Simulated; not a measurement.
# The cost of calculations on LaCrSb3

The system is a crystal of composition LaCrSb3. A run at the r²SCAN level (20 atoms, 3×6×5 k mesh) finished in 16 min, on 1 thread of an Intel Xeon at 2.5 GHz (Skylake/Cascade Lake).

Cell: 20 atoms, space group Pbcm, edges of 13.383, 6.219 and 6.324 Å, angles of 90°, 26.32 Å³ per atom. Single points with forces, stress, populations and field gradients, run with an electronic-structure code. Settings: a 3×6×5 k mesh; no spin polarisation. Each one ran with 1 thread of an Intel Xeon at 2.5 GHz (Skylake/Cascade Lake).

| Method | Basis | Gap (eV) | Pressure (GPa) | Largest force (eV/Å) | Wall time |
| --- | --- | --- | --- | --- | --- |
| PBE | PAW, 420 eV | none | −3.7 | 0.708 | 7.8 min |
| r²SCAN | PAW, 500 eV | none | −4.4 | 0.846 | 16 min |

No cost ratio is given, since the runs differ in settings. The forces show that the atoms are well away from equilibrium.

The r²SCAN run was launched with `dft run input.yaml --threads 1 --pin off --max-ram 3072MiB --backend cpu --events-out ev --progress --plain --runs-dir out`.

Each time is the wall time of a single run on a shared host, where other jobs can slow it. The program was a development build of December 2026, and later builds may differ in speed. The results hold for the settings shown, and need not be converged.
